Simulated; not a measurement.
# Li2Pt: results and run times by method

The system is a crystal of composition Li2Pt. A run at the r²SCAN level (3 atoms, 16×16×16 k mesh) took 50 s, on 1 thread of an Arm Neoverse V2. Every run below took under five minutes.

Cell: 3 atoms, space group Immm, edges of 4.585 Å, angles of 145.6°, 128.9° and 63°, 13.96 Å³ per atom. Single points with forces and stress, computed with an electronic-structure code. Settings: a 16×16×16 k mesh; no spin polarisation. Hardware for each run: 1 thread of an Arm Neoverse V2.

| Method | Basis | Gap (eV) | Pressure (GPa) | Largest force (eV/Å) | Wall time | Notes |
| --- | --- | --- | --- | --- | --- | --- |
| PBE | PAW, 420 eV | none | 0.0 | 0.000 | 66 s | also bands on a path, DOS, Bader charges, populations and fields on a grid |
| r²SCAN | PAW, 500 eV | none | −1.7 | 0.030 | 50 s |  |

No ratio is drawn from the two times, since the runs differ in settings.

The r²SCAN run was launched with `dft run input.yaml --threads 1 --pin off --max-ram 2560MiB --backend cpu --events-out ev --progress --plain --runs-dir out`.

Each time is the wall time of a single run on a shared host, where other jobs can slow it. The program was a development build of December 2026, and later builds may differ in speed. The results hold for the settings shown, and need not be converged.
